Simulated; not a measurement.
# YBi3O6 at 2 levels of theory: results, times and hardware

The system is a crystal of composition YBi3O6. A run at the r²SCAN level (20 atoms, 3×3×3 k mesh) took 56 s, on 1 thread of an Arm Neoverse V2.

Cell: 20 atoms, space group R-3, edges of 7.015 Å, angles of 92.8°, 17.20 Å³ per atom. Single points with forces, stress, populations and field gradients, run with an electronic-structure code. Settings: a 3×3×3 k mesh; no spin polarisation. Each one ran with 1 thread of an Arm Neoverse V2.
- PBE (plane waves to 420 eV with PAW): 27 s; gap 2.13 eV, pressure −0.6 GPa, largest force 0.137 eV/Å
- r²SCAN (plane waves to 500 eV with PAW): 56 s; gap 2.39 eV, pressure −3.8 GPa, largest force 0.308 eV/Å

No ratio is drawn from the two times, since the runs differ in settings.

The r²SCAN run was launched with `dft run input.yaml --threads 1 --pin off --max-ram 2560MiB --backend cpu --events-out ev --progress --plain --runs-dir out`.

Times are wall-clock times, each measured once on a host shared with other jobs, which makes it rough. The program was a development build of December 2026, and later builds may differ in speed. Gaps are read on the k mesh, which can miss the band edges. The results hold for the settings shown, and need not be converged.
